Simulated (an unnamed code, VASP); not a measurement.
# LaNiC2 at 4 levels of theory: results, times and hardware

The system is a crystal of composition LaNiC2.

Starting cell: 4 atoms, space group Amm2, edges of 3.997, 3.809 and 3.809 Å, angles of 73.1°, 90° and 90°, 13.88 Å³ per atom. Relaxations of cell and atoms, computed with the unnamed code. Further output: fields on a grid. Settings: a 10×12×12 k mesh; no spin polarisation.
- LDA (plane waves to 420 eV with PAW): 13 min on 1 thread of an Intel Xeon at 2.5 GHz (Skylake/Cascade Lake); relaxed volume 13.18 Å³/atom, no gap
- PBEsol (plane waves to 420 eV with PAW): 14 min on 1 thread of an Intel Xeon at 2.5 GHz (Skylake/Cascade Lake); relaxed volume 13.49 Å³/atom, no gap
- r²SCAN (plane waves to 500 eV with PAW): 11 min on 2 threads of an Arm Neoverse N1; relaxed volume 13.91 Å³/atom, no gap

No ratio to LDA is drawn for r²SCAN, since the runs differ in hardware and settings.

The cell is the same as at the start above. Single points with forces and stress, run with VASP 6.6.1.
- PBEsol (plane waves to 600 eV with PAW (C, La, Ni); 18×18×18 mesh; no spin polarisation; also fields on a grid): no gap, pressure −3.6 GPa, largest force 0.307 eV/Å
- PBE0 (plane waves to 520 eV with PAW (C, La, Ni); 4×4×4 mesh; spin-polarised; also populations): no gap, pressure −1.3 GPa, largest force 0.439 eV/Å

Each step of the PBE0 run was launched with `mpirun -np 4 vasp_std > vasp.out`.

Each time is the wall time of a single run on a shared host, where other jobs can slow it. The unnamed code was a development build of December 2026, and later builds may differ in speed. Results belong to these settings; their convergence is not shown here.
